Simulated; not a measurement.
What BLYP and CCSD(T) cost for C2H2ClFO2

C2H2ClFO2 (SMILES O=COC(F)Cl) has 8 atoms, and is taken here as neutral and with spin multiplicity 1. A run at the CCSD(T)/def2-TZVPP level (225 basis functions) finished in 1.8 min, on 4 threads of an Intel Xeon Platinum 8488C (Sapphire Rapids). Every run below took under five minutes.

Neighbour distances: C–Cl 1.77 Å, C–F 1.34 Å, C–O 1.19 to 1.39 Å, C–H 1.09 to 1.10 Å. Single points, run with an electronic-structure code. Hardware for each run: 4 threads of an Intel Xeon Platinum 8488C (Sapphire Rapids).

Method     Basis                       Energy (hartree)  Correlation energy (hartree)  HOMO–LUMO gap (eV)  Dipole (D)  Wall time  Notes
BLYP-D4    def2-TZVPP (225 functions)  −788.01730        –                             5.35                –           1.7 s
revPBE-D4  def2-TZVPP (225 functions)  −787.89427        –                             5.37                –           1.6 s
B97M-V     def2-TZVPP (225 functions)  −787.85721        –                             6.20                –           6.0 s
r²SCAN-D4  def2-TZVPP (225 functions)  −787.87458        –                             5.94                1.28        3.2 s      also forces
HSE06-D4   def2-TZVPP (225 functions)  −787.54647        –                             7.38                –           3.0 s
PBE0-D4    def2-TZVPP (225 functions)  −787.56886        –                             8.18                –           2.4 s
ωB97X-V    def2-TZVPP (225 functions)  −787.88420        –                             13.09               –           7.0 s
B2PLYP     def2-TZVPP (225 functions)  −787.71576        –                             –                   –           6.0 s      10 frozen orbitals
MP2        def2-QZVPP (415 functions)  −787.05614        −1.31560                      –                   –           16 s       10 frozen orbitals
RPA@PBE    def2-TZVPP (225 functions)  −787.50424        −1.86938                      –                   –           3.5 s      10 frozen orbitals
CCSD(T)    def2-TZVPP (225 functions)  −786.99949        −1.28605                      –                   –           1.8 min    10 frozen orbitals

At the same numerical settings on the same kind of machine, B2PLYP/def2-TZVPP took about 3.6 times as long as BLYP-D4/def2-TZVPP, RPA@PBE/def2-TZVPP about 2.1 times and CCSD(T)/def2-TZVPP about 66 times. No ratio to BLYP-D4/def2-TZVPP is drawn for r²SCAN-D4/def2-TZVPP or MP2/def2-QZVPP, since the runs differ in settings.

The CCSD(T)/def2-TZVPP run was launched with:
    dft run in.yaml --threads 4 --pin off --events-out ev --progress --plain --max-ram 10444MiB

Times are wall-clock times, each measured once on a shared host, where other jobs can slow it. The times of the program are those of a development build of December 2026. Unless noted, its times include a search for a lower state from other starts. The results hold for the settings shown, and need not be converged.
